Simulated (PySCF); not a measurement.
# Timings for C2H5FGeO2: ωB97X-D and PBE0

C2H5FGeO2 (SMILES O=[C](O)[GeH2][CH2]F) has 11 atoms, and is taken here as neutral and with spin multiplicity 1. An NMR calculation at the PBE0/pcSseg-1 level (151 basis functions) finished in 31 s in PySCF, on 1 thread of an Arm Neoverse N1.

Neighbour distances include: Ge–C 1.96 to 1.99 Å, C–F 1.38 Å, C–O 1.20 to 1.34 Å, Ge–H 1.53 to 1.54 Å. NMR calculations, computed with PySCF 2.14.0 (with in-house routines). Settings: density fitting. Hardware for each run: 1 thread of an Arm Neoverse N1.
- PBE0 (pcSseg-1, 151 functions; also field gradients): 31 s; mean C shielding 54.6 ppm, mean H shielding 26.17 ppm, HOMO–LUMO gap 7.34 eV
- ωB97X-D (pcSseg-2, 313 functions): 2.2 min; mean C shielding 49.4 ppm, mean H shielding 26.33 ppm, HOMO–LUMO gap 10.97 eV

No ratio is drawn from the two times, since the runs differ in settings.

Times are wall-clock times, each measured once on a shared host, where other jobs can slow it. The results hold for the settings shown, and need not be converged.
